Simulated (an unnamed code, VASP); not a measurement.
SnSi2: results and run times by method

The system is a crystal of composition SnSi2. A run at the HSE06 level (6 atoms, 6×6×2 k mesh) finished in 41 s in the unnamed code, on 4 threads of an AMD EPYC 9R45 (Zen 5).

Cell: 6 atoms, space group P3m1, edges of 4.120, 4.120 and 10.102 Å, angles of 90°, 90° and 120°, 24.75 Å³ per atom. Single points with forces and stress, computed with the unnamed code. Settings: no spin polarisation.

Method  Basis        k mesh   Gap (eV)  Pressure (GPa)  Largest force (eV/Å)  Wall time  Hardware                          Notes
PBE     PAW, 420 eV  12×12×4  0.10      1.5             0.064                 3.2 s      4 threads, AMD EPYC 9R45 (Zen 5)  also bands on a path
r²SCAN  PAW, 500 eV  6×6×2    0.34      0.0             0.000                 6.7 s      2 threads, Arm Neoverse V1
HSE06   PAW, 420 eV  6×6×2    0.64      −0.3            0.031                 41 s       4 threads, AMD EPYC 9R45 (Zen 5)  also bands on a path and fields on a grid

No ratio to PBE is drawn for r²SCAN or HSE06, since the runs differ in hardware or settings.

Starting cell: 6 atoms, space group P3m1, edges of 4.148, 4.148 and 10.195 Å, angles of 90°, 90° and 120°, 25.31 Å³ per atom. Relaxation of cell and atoms, computed with VASP 6.6.1. Settings: plane waves to 550 eV with PAW (Si, Sn_d); a 6×6×2 k mesh; no spin polarisation. r²SCAN result: relaxed volume 24.71 Å³/atom, gap 0.34 eV.

The HSE06 run was launched with:
    dft run input.yaml --threads 4 --pin off --max-ram 6451MiB --backend cpu --events-out ev --progress --plain --runs-dir out

Each time is the wall time of a single run on a host shared with other jobs, which makes it rough. The times of the unnamed code are those of a development build of December 2026. Gaps are read on the k mesh, which can miss the band edges. The results hold for the settings shown, and need not be converged.
